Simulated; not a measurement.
# Timings for Be10O10: PBE, PBE0 and more

Be10O10 has 20 atoms, and is taken here as neutral and with spin multiplicity 3, which need not be its ground state. A run at the PBE0-D4/def2-SVP level (230 basis functions) took 44 s, on 4 threads of an Arm Neoverse V2. Every run below took under five minutes.

Neighbour distances: Be–O 1.42 to 1.65 Å, Be–Be 2.21 Å. Single points, computed with an electronic-structure code. Settings: def2-SVP (230 functions); unrestricted; no search from other starts. Each run used 4 threads of an Arm Neoverse V2.

| Method | Energy (hartree) | Wall time | Notes |
| --- | --- | --- | --- |
| PBE-D4 | −899.04601 | 56 s | started from an earlier run |
| r²SCAN-D4 | −899.65091 | 97 s | started from an earlier run |
| PBE0-D4 | −899.03326 | 44 s |  |

No ratio to PBE-D4 is drawn for r²SCAN-D4 or PBE0-D4, because of different settings or a start from an earlier run.

The PBE0-D4 run was launched with `dft run in.yaml --threads 4 --pin off --events-out ev --progress --plain --max-ram 6963MiB`.

Times are wall-clock times, each measured once on a shared host, where other jobs can slow it. The program was a development build of December 2026, and later builds may differ in speed. The results hold for the settings shown, and need not be converged.
